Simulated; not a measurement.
# Timings for ZnSiNH4: r²SCAN, CCSD(T) and more

ZnSiNH4 has 7 atoms, and is taken here with a charge of +1 and with spin multiplicity 1. A run at the CCSD(T)/def2-TZVP level (140 basis functions) took 47 s, on 1 thread of an Intel Xeon Platinum 8259CL (Cascade Lake). Every run below took under a minute.

Neighbour distances: Zn–Si 2.42 Å, Si–N 2.06 Å, Si–H 1.50 Å, N–H 1.02 Å. Single points, run with an electronic-structure code. Each run used 1 thread of an Intel Xeon Platinum 8259CL (Cascade Lake).

| Method | Basis | Energy (hartree) | HOMO–LUMO gap (eV) | Wall time | Notes |
| --- | --- | --- | --- | --- | --- |
| r²SCAN-D4 | def2-SVP (83 functions) | −2125.30778 | 2.34 | 2.4 s | no search from other starts |
| HF | STO-3G (36 functions) | −2098.76767 | – | 1.1 s |  |

No ratio is drawn from the two times, since the runs differ in settings.

Another geometry was used too. Neighbour distances: Zn–Si 2.57 Å, Si–N 2.04 Å, Si–H 1.53 Å, N–H 1.03 Å. Single point, computed with an electronic-structure code. Settings: def2-TZVP (140 functions). CCSD(T) (11 frozen orbitals) took 47 s on 1 thread of an Intel Xeon Platinum 8259CL (Cascade Lake). Result: energy −2124.25370 hartree, correlation energy −0.95527 hartree.

The CCSD(T)/def2-TZVP run was launched with `dft run input.yaml --threads 1 --pin off --max-ram 2610MiB --events-out events.jsonl --progress --plain --runs-dir runs`.

Each time is the wall time of a single run on a host shared with other jobs, which makes it rough. The times of the program are those of a development build of December 2026. Unless noted, its times include a search for a lower state from other starts. The results hold for the settings shown, and need not be converged.
